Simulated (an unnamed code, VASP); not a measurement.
Timings for NpAs: PBE, HSE06 and more

The system is a crystal of composition NpAs. A run at the HSE06 level (2 atoms, 6×6×6 k mesh) finished in 2.0 h in VASP, on one NVIDIA H100 GPU and 1 MPI rank on an AMD EPYC 7R13 (Zen 3).

Cell: 2 atoms, space group Fm-3m, edges of 4.270 Å, angles of 60°, 27.52 Å³ per atom. Single points with populations, run with VASP 6.6.1. Settings: a 6×6×6 k mesh; spin-polarised.

Method  Basis                 Gap (eV)  Pressure (GPa)  Net moment (μB)  Wall time  Hardware                                                 Notes
PBE+U   PAW (As, Np), 510 eV  none      −4.9            3.91             4.1 min    1 MPI rank, Intel Xeon Platinum 8488C (Sapphire Rapids)  U = 4 eV on Np; symmetry off
HSE06   PAW (As, Np), 450 eV  none      −8.2            3.92             2.0 h      1 × NVIDIA H100 + 1 MPI rank, AMD EPYC 7R13 (Zen 3)

No cost ratio is given, since the runs differ in hardware and settings. The time of HSE06 includes a first step with PBE, which took 1.8 min.

Another cell: 4 atoms, space group Fm-3m, edges of 8.234, 4.117 and 4.117 Å, angles of 60°, 24.67 Å³ per atom. Single point with forces and stress, run with the unnamed code. Settings: plane waves to 500 eV with PAW; a 4×7×7 k mesh; no spin polarisation; r²SCAN. Result: no gap, pressure −4.3 GPa.

Each step of the HSE06 run was launched with:
    mpirun -np 1 vasp_std > vasp.out

Each time is the wall time of a single run on a shared host, where other jobs can slow it. Other jobs may have used the GPU too. Some runs may not have reached the lowest state. Results belong to these settings; their convergence is not shown here.
